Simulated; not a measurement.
# The cost of calculations on NbHO4

NbHO4 has 6 atoms, and is taken here with a charge of −2 and with spin multiplicity 1. A run at the CCSD(T)/def2-SVPD level (134 basis functions) finished in 30 s, on 4 threads of an Arm Neoverse V1, building on an earlier run.

Neighbour distances: Nb–O 1.82 to 2.09 Å, O–H 0.96 Å. Single points, computed with an electronic-structure code. Settings: no search from other starts. Hardware for each run: 4 threads of an Arm Neoverse V1.

| Method | Basis | Energy (hartree) | Correlation energy (hartree) | HOMO–LUMO gap (eV) | Wall time | Notes |
| --- | --- | --- | --- | --- | --- | --- |
| BLYP-D4 | def2-TZVPD (209 functions) | −358.77568 | – | 2.00 | 2.4 s | core potential; started from an earlier run |
| PBE-D4 | def2-TZVPD (209 functions) | −358.53328 | – | 2.05 | 1.8 s | core potential; started from an earlier run |
| r²SCAN-D4 | def2-TZVPD (209 functions) | −358.68783 | – | 2.75 | 3.6 s | core potential; started from an earlier run |
| HF | STO-3G (48 functions) | −4011.62588 | – | 14.68 | 0.25 s |  |
| BHLYP-D4 | def2-TZVPD (209 functions) | −358.50795 | – | 5.62 | 2.7 s | core potential; started from an earlier run |
| HSE06-D4 | def2-TZVPD (209 functions) | −358.43742 | – | 3.23 | 2.6 s | core potential; started from an earlier run |
| LC-ωPBE | def2-TZVPD (209 functions) | −358.60795 | – | 7.66 | 2.3 s | core potential; started from an earlier run |
| MP2 | def2-TZVPD (209 functions) | −358.05711 | −1.44893 | – | 2.7 s | 4 frozen orbitals; core potential; started from an earlier run |
| RPA@PBE | def2-TZVPD (209 functions) | −358.56991 | −2.05870 | – | 5.5 s | 4 frozen orbitals; core potential; started from an earlier run |
| CCSD(T) | def2-SVPD (134 functions) | −357.46688 | −1.22224 | – | 30 s | 4 frozen orbitals; core potential; started from an earlier run |

No ratio to PBE-D4/def2-TZVPD is drawn for the higher levels, because of different settings or a start from an earlier run. The highest filled level lies above zero in at least one run, where the extra charge is then held only by the finite basis.

The CCSD(T)/def2-SVPD run was launched with `dft run in.yaml --threads 4 --pin off --events-out ev --progress --plain --max-ram 3916MiB`.

Each time is the wall time of a single run on a host shared with other jobs, which makes it rough. The program was a development build of December 2026, and later builds may differ in speed. The results hold for the settings shown, and need not be converged.
